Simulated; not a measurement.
# Ti2S3 at 8 levels of theory: results, times and hardware

Ti2S3 has 5 atoms, and is taken here as neutral and with spin multiplicity 1. A run at the CCSD(T)/def2-TZVP level (201 basis functions) finished in 6.3 min, on 4 threads of an Intel Xeon at 2.5 GHz, building on an earlier run.

Neighbour distances: Ti–Ti 2.76 Å, Ti–S 2.06 to 2.28 Å. Single points, computed with an electronic-structure code. Settings: def2-TZVP (201 functions); no search from other starts; started from an earlier run. Hardware for each run: 4 threads of an Intel Xeon at 2.5 GHz.

| Method | Energy (hartree) | Correlation energy (hartree) | HOMO–LUMO gap (eV) | Dipole (D) | Wall time | Notes |
| --- | --- | --- | --- | --- | --- | --- |
| BLYP-D4 | −2893.75772 | – | 0.65 | – | 7.0 s |  |
| PBE-D4 | −2892.74249 | – | 0.63 | 7.55 | 8.1 s | also forces |
| r²SCAN-D4 | −2893.52363 | – | 0.97 | – | 14 s |  |
| B3LYP-D4 | −2893.73200 | – | 2.32 | – | 12 s |  |
| CAM-B3LYP-D4 | −2893.70253 | – | 5.04 | – | 16 s |  |
| PBE0-D4 | −2892.81956 | – | 2.75 | – | 14 s |  |
| RPA@PBE | −2891.32041 | −2.02677 | – | – | 57 s | 25 frozen orbitals |
| CCSD(T) | −2890.86141 | −1.41773 | – | – | 6.3 min | 25 frozen orbitals |

No ratio to PBE-D4 is drawn for the higher levels, since the runs differ in settings. The T1 diagnostic reaches 0.049, so coupled cluster is less dependable here than usual.

The CCSD(T) run was launched with `dft run in.yaml --threads 4 --pin off --events-out ev --progress --plain --max-ram 4787MiB`.

Times are wall-clock times, each measured once on a host shared with other jobs, which makes it rough. The times of the program are those of a development build of December 2026. Results belong to these settings; their convergence is not shown here.
